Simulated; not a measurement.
# The cost of calculations on GaAlGeHO

GaAlGeHO (SMILES [O]1[AlH-]2[Ge][Ga]12) has 5 atoms, and is taken here with a charge of −1 and with spin multiplicity 3, which need not be its ground state. A run at the CCSD(T)/def2-SVPD level (131 basis functions) finished in 3.3 min, on 2 threads of an Arm Neoverse N1. Every run below took under five minutes.

Neighbour distances include: Ga–Ge 2.80 Å, Al–Ge 2.51 Å, Ga–Al 2.78 Å, Ga–O 1.88 Å. Single points, computed with an electronic-structure code. Settings: unrestricted. Each run used 2 threads of an Arm Neoverse N1.

| Method | Basis | Energy (hartree) | Correlation energy (hartree) | Wall time | Notes |
| --- | --- | --- | --- | --- | --- |
| PBE0 | def2-TZVPD (200 functions) | −4319.55829 | – | 32 s | also forces |
| MP2 | def2-TZVPPD (213 functions) | −4316.87300 | −0.75411 | 36 s | 24 frozen orbitals |
| CCSD(T) | def2-SVPD (131 functions) | −4316.13745 | −0.70425 | 3.3 min | 24 frozen orbitals |

No ratio to PBE0/def2-TZVPD is drawn for MP2/def2-TZVPPD or CCSD(T)/def2-SVPD, since the runs differ in settings.

Another geometry was used too. Neighbour distances include: Ga–Ge 2.70 Å, Al–Ge 2.43 Å, Ga–Al 2.88 Å, Ga–O 1.88 Å. Single point, run with an electronic-structure code. Settings: def2-SVPD (131 functions); unrestricted; no search from other starts. r²SCAN-D4 took 11 s on 2 threads of an Arm Neoverse N1. Result: energy −4319.51436 hartree.

The CCSD(T)/def2-SVPD run was launched with `dft run input.yaml --threads 2 --pin off --max-ram 4350MiB --events-out events.jsonl --progress --plain --runs-dir runs`.

Times are wall-clock times, each measured once on a shared host, where other jobs can slow it. The times of the program are those of a development build of December 2026. Unless noted, its times include a search for a lower state from other starts. Results belong to these settings; their convergence is not shown here.
